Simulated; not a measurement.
# The cost of calculations on C4H9Cl3OTi

C4H9Cl3OTi has 18 atoms, and is taken here as neutral and with spin multiplicity 1. A run at the CCSD(T)/def2-TZVP level (365 basis functions) needed 25 s, on one NVIDIA H100 GPU and 2 threads of an AMD EPYC 7R13 (Zen 3), building on an earlier run. Every run below took under a minute.

Neighbour distances include: Ti–Cl 2.20 Å, Ti–O 1.73 Å, C–O 1.45 Å, C–C 1.53 Å. Single points, computed with an electronic-structure code. Settings: def2-TZVP (365 functions); no search from other starts; started from an earlier run. Hardware for each run: one NVIDIA H100 GPU and 2 threads of an AMD EPYC 7R13 (Zen 3).

| Method | Energy (hartree) | Correlation energy (hartree) | HOMO–LUMO gap (eV) | Dipole (D) | Wall time | Notes |
| --- | --- | --- | --- | --- | --- | --- |
| PBE-D4 | −2462.50215 | – | 3.71 | 4.11 | 11 s | also forces |
| r²SCAN-D4 | −2463.32097 | – | 4.04 | 4.18 | 8.0 s | also forces |
| HF | −2458.86270 | – | 13.31 | – | 7.0 s |  |
| HSE06-D4 | −2462.58790 | – | 5.15 | – | 9.5 s |  |
| PBE0-D4 | −2462.63317 | – | 5.92 | – | 11 s |  |
| r²SCAN0-D4 | −2463.23782 | – | 6.17 | – | 9.0 s |  |
| RPA@PBE | −2461.71148 | −3.00728 | – | – | 9.5 s | 25 frozen orbitals |
| CCSD(T) | −2460.90687 | −2.04415 | – | – | 25 s | 25 frozen orbitals |

No ratio to PBE-D4 is drawn for the higher levels, because of different settings or a start from an earlier run.

The CCSD(T) run was launched with `dft run in.yaml --threads 2 --pin off --events-out ev --progress --plain --max-ram 32768MiB --backend cuda --devices 0, --max-vram 18GiB`.

Each time is the wall time of a single run on a shared host, where other jobs can slow it. Other jobs may have used the GPU too. The times of the program are those of a development build of December 2026. The results hold for the settings shown, and need not be converged.
